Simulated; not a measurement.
# The cost of calculations on CuIn30O48

The system is a supercell of composition CuIn30O48 with a charge of −1 per cell. A run at the HSE06 level (79 atoms, 1×1×1 shifted k mesh) took 43 s, on one NVIDIA GB200 GPU and 8 threads of an Arm Neoverse V2. Every run below took under a minute.

Cell: 79 atoms, edges of 10.161 Å, angles of 90°, 13.28 Å³ per atom. Single point with forces, populations and analysis of states, run with an electronic-structure code. Settings: plane waves to 420 eV with PAW; a 1×1×1 shifted k mesh; no spin polarisation; symmetry off. HSE06 took 43 s on one NVIDIA GB200 GPU and 8 threads of an Arm Neoverse V2. Result: gap 0.30 eV, largest force 0.293 eV/Å.

Starting cell: 79 atoms, edges of 10.161 Å, angles of 90°, 13.28 Å³ per atom. Its atoms' positions may differ from those above. Relaxation of the atoms, run with an electronic-structure code. Further output: populations. Settings: plane waves to 420 eV with PAW; a 1×1×1 shifted k mesh; no spin polarisation; symmetry off. PBEsol took 7.4 s on one NVIDIA GB200 GPU and 8 threads of an Arm Neoverse V2. Result: gap 0.13 eV.

The HSE06 run was launched with `dft run in.yaml --threads 8 --pin off --max-ram 118750MiB --runs-dir r --events-out ev --progress --plain --backend cuda --devices 0, --max-vram 170GiB`.

Each time is the wall time of a single run on a shared host, where other jobs can slow it. Other jobs may have used the GPU too. The times of the program are those of a development build of December 2026. Gaps lie between the cell's highest filled and lowest empty level on the k mesh. Results belong to these settings; their convergence is not shown here.
